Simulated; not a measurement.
# How long does CCSD(T) take for CH3Cl3NV?

CH3Cl3NV (SMILES C[N]=[V]([Cl])([Cl])[Cl]) has 9 atoms, and is taken here as neutral and with spin multiplicity 1. A run at the CCSD(T)/def2-SVP level (128 basis functions) finished in 48 s, on 4 threads of an Intel Xeon Platinum 8375C (Ice Lake). Every run below took under a minute.

Neighbour distances: V–Cl 2.15 Å, V–N 1.59 Å, C–N 1.41 Å, C–H 1.09 Å. Single points, computed with an electronic-structure code. Each one ran with 4 threads of an Intel Xeon Platinum 8375C (Ice Lake).

| Method | Basis | Energy (hartree) | Correlation energy (hartree) | HOMO–LUMO gap (eV) | Dipole (D) | Wall time | Notes |
| --- | --- | --- | --- | --- | --- | --- | --- |
| LDA | def2-TZVPP (294 functions) | −2412.17844 | – | 2.76 | – | 4.5 s |  |
| BLYP-D4 | def2-TZVPP (294 functions) | −2419.58719 | – | 2.79 | – | 11 s |  |
| B97M-V | def2-TZVPP (294 functions) | −2418.94870 | – | 3.15 | – | 23 s |  |
| r²SCAN-D4 | def2-TZVPP (294 functions) | −2419.39252 | – | 3.09 | 3.57 | 18 s | also forces |
| BHLYP-D4 | def2-TZVPP (294 functions) | −2419.38879 | – | 7.29 | – | 8.5 s |  |
| HSE06-D4 | def2-TZVPP (294 functions) | −2418.72094 | – | 4.23 | – | 9.5 s |  |
| PBE0-D4 | def2-TZVPP (294 functions) | −2418.75679 | – | 5.01 | – | 9.5 s |  |
| B2PLYP | def2-TZVPP (294 functions) | −2418.93990 | – | – | – | 25 s | 22 frozen orbitals |
| MP2 | def2-TZVPP (294 functions) | −2417.20386 | −1.64607 | – | – | 48 s | 22 frozen orbitals |
| RPA@PBE | def2-TZVPP (294 functions) | −2417.83234 | −2.39760 | – | – | 7.5 s | 22 frozen orbitals |
| CCSD(T) | def2-SVP (128 functions) | −2416.07897 | −1.24785 | – | – | 48 s | 22 frozen orbitals |

With matching settings and hardware, B2PLYP/def2-TZVPP took about 5.4 times as long as LDA/def2-TZVPP, MP2/def2-TZVPP about 11 times and RPA@PBE/def2-TZVPP about 1.7 times. No ratio to LDA/def2-TZVPP is drawn for r²SCAN-D4/def2-TZVPP or CCSD(T)/def2-SVP, since the runs differ in settings.

The CCSD(T)/def2-SVP run was launched with `dft run in.yaml --threads 4 --pin off --events-out ev --progress --plain --max-ram 11315MiB`.

Each time is the wall time of a single run on a shared host, where other jobs can slow it. The program was a development build of December 2026, and later builds may differ in speed. Unless noted, its times include a search for a lower state from other starts. The results hold for the settings shown, and need not be converged.
